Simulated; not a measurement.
CHBClSi at 2 levels of theory: results, times and hardware

CHBClSi (SMILES [H+].[Si-2]=C=BCl) has 5 atoms, and is taken here with a charge of −1 and with spin multiplicity 1. A run at the r²SCAN-D4/def2-SVPD level (99 basis functions) took 4.5 s, on 1 thread of an Intel Xeon at 2.5 GHz (Skylake/Cascade Lake). Every run below took under ten seconds.

Neighbour distances: B–Cl 1.76 Å, Si–C 1.78 Å, B–C 1.33 Å. No bond of normal length joins CBClSi and H, which come within 1.95 Å. Single points, run with an electronic-structure code. Each one ran with 1 thread of an Intel Xeon at 2.5 GHz (Skylake/Cascade Lake).

Method     Basis                     Energy (hartree)  Wall time  Notes
r²SCAN-D4  def2-SVPD (99 functions)  −812.84043        4.5 s      no search from other starts
HF         STO-3G (29 functions)     −802.24539        0.81 s

No cost ratio is given, since the runs differ in settings.

The r²SCAN-D4/def2-SVPD run was launched with:
    dft run input.yaml --threads 1 --pin off --max-ram 2610MiB --events-out events.jsonl --progress --plain --runs-dir runs

Times are wall-clock times, each measured once on a host shared with other jobs, which makes it rough. The times of the program are those of a development build of December 2026. Unless noted, its times include a search for a lower state from other starts. The results hold for the settings shown, and need not be converged.
